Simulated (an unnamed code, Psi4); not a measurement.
# SnNH3Cl at 5 levels of theory: results, times and hardware

SnNH3Cl has 6 atoms, and is taken here as neutral and with spin multiplicity 2. A run at the MP2/def2-TZVP level (136 basis functions) took 14 s in the unnamed code, on 1 thread of an Arm Neoverse V1.

Neighbour distances: Sn–Cl 2.38 Å, Sn–N 2.09 Å, Sn–H 1.71 Å, N–H 1.04 Å. Single points, computed with the unnamed code. Settings: def2-TZVP (136 functions); unrestricted; core potential. Each run used 1 thread of an Arm Neoverse V1.
- PBE: 9.0 s; energy −730.79284 hartree
- HF: 21 s; energy −729.07202 hartree
- B3LYP: 13 s; energy −731.14650 hartree
- MP2 (10 frozen orbitals): 14 s; energy −729.74308 hartree, correlation energy −0.67105 hartree

No ratio to PBE is drawn for B3LYP or MP2, because of different settings or searches for a lower state.

Another geometry was used too. Neighbour distances: Sn–Cl 2.34 Å, Sn–N 2.00 Å, Sn–H 1.70 Å, N–H 1.01 Å. Single point, run with Psi4 1.11. Settings: def2-SVP (73 functions); unrestricted; density fitting; core potential. r²SCAN-D4 result: energy −730.83042 hartree, dipole 3.02 D.

The MP2/def2-TZVP run was launched with `dft run in.yaml --threads 1 --pin off --max-ram 3480MiB --events-out events.jsonl --progress --plain --runs-dir runs`.

Each time is the wall time of a single run on a host shared with other jobs, which makes it rough. The times of the unnamed code are those of a development build of December 2026. Unless noted, its times include a search for a lower state from other starts. The results hold for the settings shown, and need not be converged.
